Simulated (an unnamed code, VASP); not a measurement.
# How long does HSEsol take for Eu?

The system is a crystal of composition Eu. A run at the HSEsol level (1 atom, 4×4×4 k mesh) finished in 77 s in VASP, with 1 MPI rank on an Intel Xeon 6975P-C (Granite Rapids).

Cell: 1 atom, space group Im-3m, edges of 3.989 Å, angles of 109.5°, 48.86 Å³ per atom. Single points with populations, computed with VASP 6.6.1. Settings: spin-polarised.
- PBE+U (plane waves to 520 eV with PAW (Eu); 4×4×4 mesh; U = 6 eV on Eu): 24 s with 1 MPI rank on an Intel Xeon Platinum 8488C (Sapphire Rapids); no gap, pressure 0.0 GPa, net moment 7.36 μB
- r²SCAN (plane waves to 800 eV with PAW (Eu); 6×6×6 mesh): 3.7 min with 1 MPI rank on an Intel Xeon; no gap, pressure −1.5 GPa, net moment 7.69 μB
- HSEsol (plane waves to 520 eV with PAW (Eu_2); 4×4×4 mesh; PRECFOCK = Fast; also fields on a grid): 77 s with 1 MPI rank on an Intel Xeon 6975P-C (Granite Rapids); no gap, pressure −1.6 GPa, net moment 0.00 μB

No ratio to PBE+U is drawn for r²SCAN or HSEsol, since the runs differ in hardware and settings. The times of r²SCAN and HSEsol include a first step with PBE, which took 73 s and 6.9 s.

The starting cell is the same as above. Relaxations of cell and atoms, computed with the unnamed code. Further output: populations and fields on a grid. Settings: a 14×14×14 k mesh; spin-polarised. Each one ran with 1 thread of an Arm Neoverse V2.
- PBE (plane waves to 420 eV with PAW): relaxed volume 42.14 Å³/atom, no gap, net moment 7.25 μB
- r²SCAN (plane waves to 500 eV with PAW): relaxed volume 44.15 Å³/atom, no gap, net moment 7.79 μB

Each step of the HSEsol run was launched with `mpirun -np 1 vasp_std > vasp.out`.

Each time is the wall time of a single run on a shared host, where other jobs can slow it. The 4×4×4 mesh is coarse, and a denser one would cost more. Some runs may not have reached the lowest state. Results belong to these settings; their convergence is not shown here.
